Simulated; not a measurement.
# In2Sb3 at 2 levels of theory: results, times and hardware

In2Sb3 has 5 atoms, and is taken here with a charge of +1 and with spin multiplicity 1. A run at the PBE0-D4/def2-TZVP level (250 basis functions) needed 8.5 s, on 4 threads of an Arm Neoverse V2, building on an earlier run.

Neighbour distances: Sb–Sb 2.78 Å, In–Sb 2.86 to 3.20 Å, In–In 3.49 Å. Single points, run with an electronic-structure code. Settings: def2-TZVP (250 functions); no search from other starts; core potential; started from an earlier run. Hardware for each run: 4 threads of an Arm Neoverse V2.
- PBE-D4: 4.0 s; energy −1100.99478 hartree, HOMO–LUMO gap 0.74 eV
- PBE0-D4: 8.5 s; energy −1100.99969 hartree, HOMO–LUMO gap 1.94 eV

No cost ratio is given, because of a start from an earlier run.

The PBE0-D4 run was launched with `dft run in.yaml --threads 4 --pin off --events-out ev --progress --plain --max-ram 4787MiB`.

Times are wall-clock times, each measured once on a shared host, where other jobs can slow it. The times of the program are those of a development build of December 2026. The results hold for the settings shown, and need not be converged.
